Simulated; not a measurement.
LaBr at 5 levels of theory: results, times and hardware

The system is a crystal of composition LaBr. A run at the HSE06 level (4 atoms, 6×6×6 k mesh) took 2.7 min, on 4 threads of an Arm Neoverse V1. Every run below took under five minutes.

Starting cell: 4 atoms, space group R-3m, edges of 11.010 Å, angles of 21.5°, 39.31 Å³ per atom. Relaxations at fixed volume, computed with an electronic-structure code. Settings: a 6×6×6 k mesh; no spin polarisation. Each run used 4 threads of an Intel Xeon at 2.5 GHz (Skylake/Cascade Lake).

Method     Basis        Gap (eV)  Wall time
BLYP       PAW, 420 eV  none      37 s
revPBE-D4  PAW, 420 eV  none      29 s
r²SCAN     PAW, 500 eV  none      46 s

No ratio to BLYP is drawn for r²SCAN, since the runs differ in settings.

The cell is the same as at the start above. Single points with forces, stress and populations, computed with an electronic-structure code. Settings: plane waves to 420 eV with PAW; a 6×6×6 k mesh; no spin polarisation. Each one ran with 4 threads of an Arm Neoverse V1.

Method  Gap (eV)  Pressure (GPa)  Largest force (eV/Å)  Wall time  Notes
PBE     none      0.0             0.012                 3.3 s      also fields on a grid
HSE06   none      0.0             0.187                 2.7 min    also DOS

No cost ratio is given, since the runs differ in settings.

The HSE06 run was launched with:
    dft run input.yaml --threads 4 --pin off --max-ram 6144MiB --backend cpu --events-out ev --progress --plain --runs-dir out

Each time is the wall time of a single run on a shared host, where other jobs can slow it. The program was a development build of December 2026, and later builds may differ in speed. Results belong to these settings; their convergence is not shown here.
